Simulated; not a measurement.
# The cost of calculations on TiTl2Te3

The system is a crystal of composition TiTl2Te3. A run at the r²SCAN level (12 atoms, 6×6×6 k mesh) took 2.7 min, on 1 thread of an Arm Neoverse V2. Every run below took under ten minutes.

Cell: 12 atoms, space group P6_3/mcm, edges of 8.135, 8.135 and 6.832 Å, angles of 90°, 90° and 120°, 32.63 Å³ per atom. Single points with forces and stress, computed with an electronic-structure code. Settings: a 6×6×6 k mesh; no spin polarisation. Each one ran with 1 thread of an Arm Neoverse V2.

| Method | Basis | Gap (eV) | Pressure (GPa) | Largest force (eV/Å) | Wall time | Notes |
| --- | --- | --- | --- | --- | --- | --- |
| PBE | PAW, 420 eV | none | 0.0 | 0.000 | 6.8 min | also bands on a path, DOS, populations and fields on a grid |
| r²SCAN | PAW, 500 eV | none | −0.5 | 0.050 | 2.7 min |  |

No cost ratio is given, since the runs differ in settings.

The r²SCAN run was launched with `dft run input.yaml --threads 1 --pin off --max-ram 2560MiB --backend cpu --events-out ev --progress --plain --runs-dir out`.

Each time is the wall time of a single run on a host shared with other jobs, which makes it rough. The times of the program are those of a development build of December 2026. Results belong to these settings; their convergence is not shown here.
